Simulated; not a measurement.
# C6H6B2: results and run times by method

C6H6B2 (SMILES BC1=CB(C#C)C=C1) has 14 atoms, and is taken here as neutral and with spin multiplicity 1. A run at the CCSD(T)/def2-SVP level (142 basis functions) finished in 22 s, on 2 threads of an Intel Xeon 6975P-C (Granite Rapids). Every run below took under a minute.

Neighbour distances: C–C 1.22 to 1.52 Å, B–C 1.51 to 1.60 Å, C–H 1.08 to 1.10 Å, B–H 1.21 Å. Single points, computed with an electronic-structure code. Hardware for each run: 2 threads of an Intel Xeon 6975P-C (Granite Rapids).

| Method | Basis | Energy (hartree) | Correlation energy (hartree) | Wall time | Notes |
| --- | --- | --- | --- | --- | --- |
| MP2 | def2-TZVPP (332 functions) | −281.15823 | −1.09870 | 15 s | 8 frozen orbitals |
| CCSD(T) | def2-SVP (142 functions) | −280.76629 | −1.01319 | 22 s | 8 frozen orbitals |

No cost ratio is given, since the runs differ in settings.

Another geometry was used too. Neighbour distances: C–C 1.21 to 1.50 Å, B–C 1.49 to 1.59 Å, C–H 1.05 to 1.08 Å, B–H 1.17 Å. Single point, run with an electronic-structure code. Settings: def2-SVP (142 functions); no search from other starts. r²SCAN-D4 took 1.6 s on 2 threads of an Intel Xeon 6975P-C (Granite Rapids). Result: energy −281.42641 hartree, HOMO–LUMO gap 1.71 eV.

The CCSD(T)/def2-SVP run was launched with `dft run input.yaml --threads 2 --pin off --max-ram 5220MiB --events-out events.jsonl --progress --plain --runs-dir runs`.

Times are wall-clock times, each measured once on a shared host, where other jobs can slow it. The program was a development build of December 2026, and later builds may differ in speed. Unless noted, its times include a search for a lower state from other starts. Results belong to these settings; their convergence is not shown here.
